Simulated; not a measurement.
# What HF and r²SCAN cost for CH2Cl2Sn2

CH2Cl2Sn2 has 7 atoms, and is taken here as neutral and with spin multiplicity 1. A run at the r²SCAN-D4/def2-SVP level (112 basis functions) finished in 2.0 s, on 2 threads of an Intel Xeon Platinum 8488C (Sapphire Rapids).

Neighbour distances include: Sn–Cl 2.48 to 2.67 Å, Sn–C 2.23 to 2.31 Å, C–Cl 1.85 Å, Sn–H 1.79 Å. Single points, run with an electronic-structure code. Hardware for each run: 2 threads of an Intel Xeon Platinum 8488C (Sapphire Rapids).
- r²SCAN-D4 (def2-SVP, 112 functions; no search from other starts; core potential): 2.0 s; energy −1388.09471 hartree
- HF (STO-3G, 79 functions): 1.4 s; energy −12874.35417 hartree

No cost ratio is given, since the runs differ in settings.

The r²SCAN-D4/def2-SVP run was launched with `dft run input.yaml --threads 2 --pin off --max-ram 4350MiB --events-out events.jsonl --progress --plain --runs-dir runs`.

Times are wall-clock times, each measured once on a shared host, where other jobs can slow it. The times of the program are those of a development build of December 2026. Unless noted, its times include a search for a lower state from other starts. The results hold for the settings shown, and need not be converged.
